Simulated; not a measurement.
What PBE and CCSD(T) cost for SnH2O2Cl2

SnH2O2Cl2 has 7 atoms, and is taken here as neutral and with spin multiplicity 1. A run at the CCSD(T)/def2-TZVPP level (224 basis functions) took 49 s, on 8 threads of an Intel Xeon Platinum 8488C (Sapphire Rapids).

Neighbour distances: Sn–Cl 2.29 to 2.30 Å, Sn–O 1.87 to 2.17 Å, Sn–H 2.10 Å, O–H 0.96 to 1.10 Å. The geometry comes from a search for a transition state. Single points, run with an electronic-structure code. Settings: core potential. Hardware for each run: 8 threads of an Intel Xeon Platinum 8488C (Sapphire Rapids).

Method     Basis                       Energy (hartree)  Correlation energy (hartree)  HOMO–LUMO gap (eV)  Wall time  Notes
LDA        def2-TZVPP (224 functions)  −1282.14692       –                             –                   0.60 s
PBE-D4     def2-TZVPP (224 functions)  −1285.99843       –                             –                   0.85 s
B97M-V     def2-TZVPP (224 functions)  −1286.23314       –                             –                   2.5 s
r²SCAN-D4  def2-TZVPP (224 functions)  −1286.47197       –                             –                   1.8 s
B3LYP-D4   def2-TZVPP (224 functions)  −1286.62581       –                             –                   1.1 s
PBE0-D4    def2-TZVPP (224 functions)  −1286.06495       –                             5.29                1.4 s
ωB97M-V    def2-TZVPP (224 functions)  −1286.37977       –                             –                   2.8 s
PBE-QIDH   def2-TZVPP (224 functions)  −1285.67626       –                             –                   2.3 s      16 frozen orbitals
MP2        def2-QZVPP (396 functions)  −1284.91146       −1.49844                      –                   6.5 s      16 frozen orbitals
RPA@PBE    def2-TZVPP (224 functions)  −1285.10454       −1.81150                      –                   2.1 s      16 frozen orbitals
CCSD(T)    def2-TZVPP (224 functions)  −1284.64457       −1.26827                      –                   49 s       16 frozen orbitals

On like hardware and at like settings, PBE-QIDH/def2-TZVPP took about as long as B97M-V/def2-TZVPP, RPA@PBE/def2-TZVPP about 0.85 times as long and CCSD(T)/def2-TZVPP about 20 times as long. A ratio under one can come from fewer iterations or a quieter host. No ratio to B97M-V/def2-TZVPP is drawn for MP2/def2-QZVPP, since the runs differ in settings.

The CCSD(T)/def2-TZVPP run was launched with:
    dft run in.yaml --threads 8 --pin off --events-out ev --progress --plain --max-ram 19148MiB

Times are wall-clock times, each measured once on a host shared with other jobs, which makes it rough. The program was a development build of December 2026, and later builds may differ in speed. Unless noted, its times include a search for a lower state from other starts. The results hold for the settings shown, and need not be converged.
